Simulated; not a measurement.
# How long does r²SCAN take for Hf2O5?

The system is a crystal of composition Hf2O5. A relaxation of cell and atoms at the r²SCAN level (7 atoms, 6×6×4 k mesh) took 1.7 min, on 2 threads of an Intel Xeon Platinum 8259CL (Cascade Lake). Every run below took under five minutes.

Starting cell: 7 atoms, space group Cmmm, edges of 3.874, 3.894 and 6.858 Å, angles of 90°, 106.4° and 90°, 14.18 Å³ per atom. Relaxation of cell and atoms, computed with an electronic-structure code. Settings: plane waves to 500 eV with PAW; a 6×6×4 k mesh; no spin polarisation. r²SCAN took 1.7 min on 2 threads of an Intel Xeon Platinum 8259CL (Cascade Lake). Result: relaxed volume 15.70 Å³/atom, no gap.

Starting cell: 7 atoms, edges of 3.876, 3.896 and 6.843 Å, angles of 90°, 106.4° and 90°, 14.16 Å³ per atom. Relaxation of cell and atoms, computed with an electronic-structure code. Settings: plane waves to 420 eV with PAW; a 6×6×4 k mesh; no spin polarisation. PBEsol took 83 s on 2 threads of an AMD EPYC 7R32 (Zen 2). Result: relaxed volume 15.46 Å³/atom, no gap.

The r²SCAN run was launched with `dft run input.yaml --threads 2 --pin off --max-ram 5120MiB --backend cpu --events-out ev --progress --plain --runs-dir out`.

Times are wall-clock times, each measured once on a shared host, where other jobs can slow it. The program was a development build of December 2026, and later builds may differ in speed. Results belong to these settings; their convergence is not shown here.
